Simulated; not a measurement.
# The cost of calculations on C6H8O2

C6H8O2 (SMILES O=C1CCCC(=O)C1) has 16 atoms, and is taken here as neutral and with spin multiplicity 1. A run at the CCSD(T)/def2-TZVPP level (360 basis functions) finished in 11 s, on one NVIDIA H100 GPU and 2 threads of an AMD EPYC 7R13 (Zen 3).

Neighbour distances: C–O 1.20 Å, C–C 1.51 to 1.52 Å, C–H 1.09 to 1.10 Å. Single points, computed with an electronic-structure code. Hardware for each run: one NVIDIA H100 GPU and 2 threads of an AMD EPYC 7R13 (Zen 3).

| Method | Basis | Energy (hartree) | Correlation energy (hartree) | HOMO–LUMO gap (eV) | Dipole (D) | Wall time | Notes |
| --- | --- | --- | --- | --- | --- | --- | --- |
| BLYP-D4 | def2-TZVPP (360 functions) | −383.95021 | – | 3.61 | – | 3.7 s |  |
| revPBE-D4 | def2-TZVPP (360 functions) | −383.98625 | – | 3.60 | – | 3.7 s |  |
| B97M-V | def2-TZVPP (360 functions) | −384.02057 | – | 4.34 | – | 6.0 s |  |
| r²SCAN-D4 | def2-TZVPP (360 functions) | −383.84591 | – | 4.10 | 3.84 | 5.0 s | also forces |
| CAM-B3LYP-D4 | def2-TZVPP (360 functions) | −383.88662 | – | 8.89 | – | 2.5 s |  |
| HSE06-D4 | def2-TZVPP (360 functions) | −383.60447 | – | 5.45 | – | 2.4 s |  |
| PBE0-D4 | def2-TZVPP (360 functions) | −383.62573 | – | 6.25 | – | 4.4 s |  |
| PBE-QIDH | def2-TZVPP (360 functions) | −383.55501 | – | – | – | 3.7 s | 8 frozen orbitals |
| MP2 | def2-QZVPP (696 functions) | −383.29383 | −1.53066 | – | – | 6.5 s | 8 frozen orbitals |
| RPA@PBE | def2-TZVPP (360 functions) | −383.93241 | −2.27422 | – | – | 3.8 s | 8 frozen orbitals |
| CCSD(T) | def2-TZVPP (360 functions) | −383.28297 | −1.53670 | – | – | 11 s | 8 frozen orbitals |

No ratio to BLYP-D4/def2-TZVPP is drawn for the higher levels, because of different settings or a GPU on a shared host.

The CCSD(T)/def2-TZVPP run was launched with `dft run in.yaml --threads 2 --pin off --events-out ev --progress --plain --max-ram 31744MiB --backend cuda --devices 0, --max-vram 18GiB`.

Each time is the wall time of a single run on a shared host, where other jobs can slow it. Other jobs may have used the GPU too. The times of the program are those of a development build of December 2026. Unless noted, its times include a search for a lower state from other starts. The results hold for the settings shown, and need not be converged.
